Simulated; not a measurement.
# The cost of calculations on C2HAlCa

C2HAlCa has 5 atoms, and is taken here as neutral and with spin multiplicity 1. A run at the r²SCAN-D4/def2-SVP level (75 basis functions) needed 3.3 s, on 1 thread of an Arm Neoverse V1. Every run below took under ten seconds.

Neighbour distances include: Ca–Al 2.78 Å, Ca–C 2.55 Å, Al–C 2.07 Å, C–C 1.27 Å. Single points, computed with an electronic-structure code. Each one ran with 1 thread of an Arm Neoverse V1.
- r²SCAN-D4 (def2-SVP, 75 functions; no search from other starts): 3.3 s; energy −996.37432 hartree
- HF (STO-3G, 33 functions): 0.26 s; energy −984.21284 hartree

No cost ratio is given, since the runs differ in settings.

The r²SCAN-D4/def2-SVP run was launched with `dft run input.yaml --threads 1 --pin off --max-ram 2610MiB --events-out events.jsonl --progress --plain --runs-dir runs`.

Each time is the wall time of a single run on a shared host, where other jobs can slow it. The times of the program are those of a development build of December 2026. Unless noted, its times include a search for a lower state from other starts. The results hold for the settings shown, and need not be converged.
